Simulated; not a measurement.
# What PBE and HSE06 cost for Si126P

The system is a supercell of composition Si126P with a charge of +1 per cell. A run at the HSE06 level (127 atoms, 1×1×1 shifted k mesh) finished in 56 s, on one NVIDIA H100 GPU and 4 threads of an AMD EPYC 7R13 (Zen 3), building on an earlier run. Every run below took under a minute.

Cell: 127 atoms, edges of 15.471 Å, angles of 60°, 20.62 Å³ per atom. Single points with forces, computed with an electronic-structure code. Settings: no spin polarisation. Each run used one NVIDIA H100 GPU and 4 threads of an AMD EPYC 7R13 (Zen 3).

| Method | Basis | k mesh | Gap (eV) | Largest force (eV/Å) | Wall time | Notes |
| --- | --- | --- | --- | --- | --- | --- |
| PBE | PAW (an earlier set), 420 eV | 2×2×2 shifted | 0.29 | 0.102 | 22 s | started from an earlier run; also populations and analysis of states |
| r²SCAN | PAW (an earlier set), 500 eV | 2×2×2 shifted | 0.37 | 0.311 | 14 s |  |
| HSE06 | PAW (an earlier set), 420 eV | 1×1×1 shifted | – | 0.283 | 56 s | started from an earlier run; also populations and analysis of states |

No ratio to PBE is drawn for r²SCAN or HSE06, since the runs differ in settings. At one k point in this cell, the results of HSE06 may be off.

Times are wall-clock times, each measured once on a host shared with other jobs, which makes it rough. Other jobs may have used the GPU too. The times of the program are those of a development build of December 2026. Gaps lie between the cell's highest filled and lowest empty level on the k mesh. Results belong to these settings; their convergence is not shown here.
